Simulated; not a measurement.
# Timings for GaGeH4Cl: r²SCAN, CCSD(T) and more

GaGeH4Cl (SMILES [Cl+]1[GaH2-][GeH2]1) has 7 atoms, and is taken here as neutral and with spin multiplicity 1. A run at the CCSD(T)/def2-TZVP level (157 basis functions) took 15 s, on 2 threads of an Intel Xeon 6975P-C (Granite Rapids). Every run below took under a minute.

Neighbour distances include: Ga–Ge 2.42 Å, Ge–Cl 2.33 Å, Ga–Cl 2.58 Å, Ge–H 1.54 Å. Single points, run with an electronic-structure code. Hardware for each run: 2 threads of an Intel Xeon 6975P-C (Granite Rapids).
- PBE0 (def2-TZVPD, 190 functions; also forces): 4.2 s; energy −4463.83496 hartree, HOMO–LUMO gap 5.97 eV, dipole 1.93 D
- CCSD(T) (def2-TZVP, 157 functions; 23 frozen orbitals): 15 s; energy −4461.20993 hartree, correlation energy −0.72704 hartree

No ratio is drawn from the two times, since the runs differ in settings.

Another geometry was used too. Neighbour distances include: Ga–Ge 2.57 Å, Ge–Cl 2.55 Å, Ga–Cl 2.16 Å, Ge–H 1.57 Å. Single point, run with an electronic-structure code. Settings: def2-SVP (102 functions); no search from other starts. r²SCAN-D4 took 1.2 s on 2 threads of an Intel Xeon 6975P-C (Granite Rapids). Result: energy −4463.77759 hartree, HOMO–LUMO gap 3.91 eV.

The CCSD(T)/def2-TZVP run was launched with `dft run input.yaml --threads 2 --pin off --max-ram 4350MiB --events-out events.jsonl --progress --plain --runs-dir runs`.

Times are wall-clock times, each measured once on a host shared with other jobs, which makes it rough. The times of the program are those of a development build of December 2026. Unless noted, its times include a search for a lower state from other starts. Results belong to these settings; their convergence is not shown here.
